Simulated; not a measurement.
# PdTlN: results and run times by method

The system is a crystal of composition PdTlN. A run at the r²SCAN level (3 atoms, 12×12×12 k mesh) needed 53 s, on 1 thread of an Arm Neoverse V2.

Cell: 3 atoms, space group Immm, edges of 4.565 Å, angles of 132°, 100.4° and 98.6°, 21.53 Å³ per atom. Single points with forces and stress, run with an electronic-structure code. Settings: a 12×12×12 k mesh; no spin polarisation. Each one ran with 1 thread of an Arm Neoverse V2.

| Method | Basis | Gap (eV) | Pressure (GPa) | Wall time | Notes |
| --- | --- | --- | --- | --- | --- |
| PBE | PAW, 420 eV | none | 0.0 | 72 s | also bands on a path, DOS, Bader charges, populations and fields on a grid |
| r²SCAN | PAW, 500 eV | none | −2.1 | 53 s |  |

No ratio is drawn from the two times, since the runs differ in settings.

The r²SCAN run was launched with `dft run input.yaml --threads 1 --pin off --max-ram 2560MiB --backend cpu --events-out ev --progress --plain --runs-dir out`.

Each time is the wall time of a single run on a shared host, where other jobs can slow it. The program was a development build of December 2026, and later builds may differ in speed. The results hold for the settings shown, and need not be converged.
